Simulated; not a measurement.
# C6H9P: results and run times by method

C6H9P (SMILES C=CP1C=CCC1) has 16 atoms, and is taken here as neutral and with spin multiplicity 1. A run at the r²SCAN-D4/def2-SVP level (147 basis functions) needed 2.1 s, on 4 threads of an Arm Neoverse V1. Every run below took under ten seconds.

Neighbour distances: C–P 1.83 to 1.88 Å, C–C 1.32 to 1.53 Å, C–H 1.08 to 1.09 Å. Single points, computed with an electronic-structure code. Each one ran with 4 threads of an Arm Neoverse V1.

| Method | Basis | Energy (hartree) | Wall time | Notes |
| --- | --- | --- | --- | --- |
| r²SCAN-D4 | def2-SVP (147 functions) | −574.91060 | 2.1 s | no search from other starts |
| HF | STO-3G (48 functions) | −566.54270 | 0.20 s |  |

No cost ratio is given, since the runs differ in settings.

The r²SCAN-D4/def2-SVP run was launched with `dft run input.yaml --threads 4 --pin off --max-ram 7830MiB --events-out events.jsonl --progress --plain --runs-dir runs`.

Times are wall-clock times, each measured once on a host shared with other jobs, which makes it rough. The program was a development build of December 2026, and later builds may differ in speed. Unless noted, its times include a search for a lower state from other starts. The results hold for the settings shown, and need not be converged.
